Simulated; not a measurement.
# TlCl at 3 levels of theory: results, times and hardware

The system is a periodic cell of composition TlCl. A run at the r²SCAN level (4 atoms, 6×6×4 k mesh) took 6.0 s, on 1 thread of an Intel Xeon 6975P-C (Granite Rapids), building on an earlier run. Every run below took under a minute.

Cell: 4 atoms, edges of 5.424, 5.424 and 6.458 Å, angles of 90°, 90° and 120°, 41.14 Å³ per atom. Single points, computed with an electronic-structure code. Settings: a 6×6×4 k mesh; no spin polarisation. Each run used 1 thread of an Intel Xeon 6975P-C (Granite Rapids).
- LDA (plane waves to 420 eV with PAW; also forces, stress, bands on a path, DOS, Bader charges, populations and fields on a grid): 26 s; gap 3.11 eV, pressure −2.0 GPa, largest force 0.005 eV/Å
- PBE-D3(BJ) (plane waves to 420 eV with PAW; also forces and stress): 2.1 s; gap 3.32 eV, pressure 0.0 GPa, largest force 0.004 eV/Å
- r²SCAN (plane waves to 500 eV with PAW; started from an earlier run; also analysis of states): 6.0 s; gap 3.67 eV

No ratio to PBE-D3(BJ) is drawn for r²SCAN, since the runs differ in settings.

The r²SCAN run was launched with `dft run input.yaml --threads 1 --pin off --max-ram 3072MiB --backend cpu --events-out ev --progress --plain --runs-dir out`.

Each time is the wall time of a single run on a host shared with other jobs, which makes it rough. The times of the program are those of a development build of December 2026. Gaps are read on the k mesh, which can miss the band edges. The results hold for the settings shown, and need not be converged.
